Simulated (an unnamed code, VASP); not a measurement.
# How long does r²SCAN take for La2ScN3?

The system is a crystal of composition La2ScN3. A relaxation of cell and atoms at the r²SCAN+rVV10 level (6 atoms, 12×12×4 k mesh) needed 80 s in the unnamed code, on 2 threads of an Arm Neoverse V2.

Starting cell: 6 atoms, space group P-3m1, edges of 3.524, 3.524 and 8.737 Å, angles of 90°, 90° and 120°, 15.66 Å³ per atom. Relaxation of cell and atoms, run with the unnamed code. Settings: plane waves to 500 eV with PAW; a 12×12×4 k mesh; no spin polarisation. r²SCAN+rVV10 took 80 s on 2 threads of an Arm Neoverse V2. Result: relaxed volume 15.95 Å³/atom, gap 0.41 eV.

Starting cell: 6 atoms, space group P1, edges of 3.519, 3.516 and 8.655 Å, angles of 91.1°, 88.2° and 119.8°, 15.48 Å³ per atom. Relaxation of cell and atoms, run with VASP 6.6.1. Settings: plane waves to 600 eV with PAW (La, N, Sc_sv); a 6×6×2 k mesh; no spin polarisation; PBEsol with 1 MPI rank on an Intel Xeon. Result: relaxed volume 15.68 Å³/atom, gap 0.24 eV.

The r²SCAN+rVV10 run was launched with `dft run input.yaml --threads 2 --pin off --max-ram 2211MiB --backend cpu --events-out ev --progress --plain --runs-dir out`.

Each time is the wall time of a single run on a host shared with other jobs, which makes it rough. The unnamed code was a development build of December 2026, and later builds may differ in speed. Gaps are read on the k mesh, which can miss the band edges. Results belong to these settings; their convergence is not shown here.
